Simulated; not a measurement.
# What r²SCAN and PBE0 cost for C2H3Ge

C2H3Ge (SMILES [CH+]=[CH][GeH]) has 6 atoms, and is taken here with a charge of +1 and with spin multiplicity 1. A geometry optimisation at the PBE0-D4/def2-TZVP level (128 basis functions) needed 37 s, on 2 threads of an Arm Neoverse V2. Every run below took under a minute.

Neighbour distances: Ge–C 2.28 Å, C–C 1.23 Å, Ge–H 1.61 Å, C–H 1.07 Å. Single points, run with an electronic-structure code. Each run used 1 thread of an Arm Neoverse N1.

| Method | Basis | Energy (hartree) | Wall time | Notes |
| --- | --- | --- | --- | --- |
| r²SCAN-D4 | def2-SVP (75 functions) | −2154.25150 | 2.7 s | no search from other starts |
| HF | STO-3G (31 functions) | −2127.95854 | 0.28 s |  |

No ratio is drawn from the two times, since the runs differ in settings.

Neighbour distances at the start: Ge–C 2.28 Å, C–C 1.23 Å, Ge–H 1.61 Å, C–H 1.07 Å. Geometry optimisation, run with an electronic-structure code. Settings: def2-TZVP (128 functions). PBE0-D4 took 37 s on 2 threads of an Arm Neoverse V2. Result: energy −2154.35066 hartree.

The PBE0-D4/def2-TZVP run was launched with `dft run in.yaml --threads 2 --pin off --events-out ev --progress --plain --max-ram 4352MiB`.

Times are wall-clock times, each measured once on a host shared with other jobs, which makes it rough. The times of the program are those of a development build of December 2026. Unless noted, its times include a search for a lower state from other starts. Results belong to these settings; their convergence is not shown here.
